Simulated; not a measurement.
# CH5NSSi at 2 levels of theory: results, times and hardware

CH5NSSi (SMILES C=NS[SiH3]) has 9 atoms, and is taken here as neutral and with spin multiplicity 1. A run at the r²SCAN-D4/def2-SVP level (89 basis functions) finished in 1.1 s, on 2 threads of an AMD EPYC 7B13 (Zen 3). Every run below took under ten seconds.

Neighbour distances include: Si–S 2.17 Å, N–S 1.67 Å, C–N 1.26 Å, Si–H 1.46 Å. Single points, run with an electronic-structure code. Each run used 2 threads of an AMD EPYC 7B13 (Zen 3).

| Method | Basis | Energy (hartree) | HOMO–LUMO gap (eV) | Wall time | Notes |
| --- | --- | --- | --- | --- | --- |
| r²SCAN-D4 | def2-SVP (89 functions) | −783.11824 | 4.63 | 1.1 s | no search from other starts |
| HF | STO-3G (33 functions) | −772.79873 | – | 0.14 s |  |

No cost ratio is given, since the runs differ in settings.

The r²SCAN-D4/def2-SVP run was launched with `dft run input.yaml --threads 2 --pin off --max-ram 5220MiB --events-out events.jsonl --progress --plain --runs-dir runs`.

Each time is the wall time of a single run on a host shared with other jobs, which makes it rough. The program was a development build of December 2026, and later builds may differ in speed. Unless noted, its times include a search for a lower state from other starts. The results hold for the settings shown, and need not be converged.
